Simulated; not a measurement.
What PBE and r²SCAN cost for BeLaAl3

The system is a crystal of composition BeLaAl3. A run at the r²SCAN level (5 atoms, 8×8×8 k mesh) needed 71 s, on 2 threads of an Intel Xeon at 2.7 GHz.

Cell: 5 atoms, space group I-4m2, edges of 4.268, 4.268 and 6.179 Å, angles of 110.2°, 110.2° and 90°, 19.64 Å³ per atom. Single points with forces, stress, Bader charges and fields on a grid, computed with an electronic-structure code. Settings: plane waves to 500 eV with PAW; an 8×8×8 k mesh; no spin polarisation. Each one ran with 2 threads of an Intel Xeon at 2.7 GHz.

Method  Gap (eV)  Pressure (GPa)  Largest force (eV/Å)  Wall time
PBE     none      0.2             0.087                 55 s
r²SCAN  none      0.1             0.067                 71 s

No cost ratio is given, since the runs differ in settings.

The r²SCAN run was launched with:
    dft run input.yaml --threads 2 --pin off --max-ram 4096MiB --backend cpu --events-out ev --progress --plain --runs-dir out

Times are wall-clock times, each measured once on a host shared with other jobs, which makes it rough. The times of the program are those of a development build of December 2026. The results hold for the settings shown, and need not be converged.
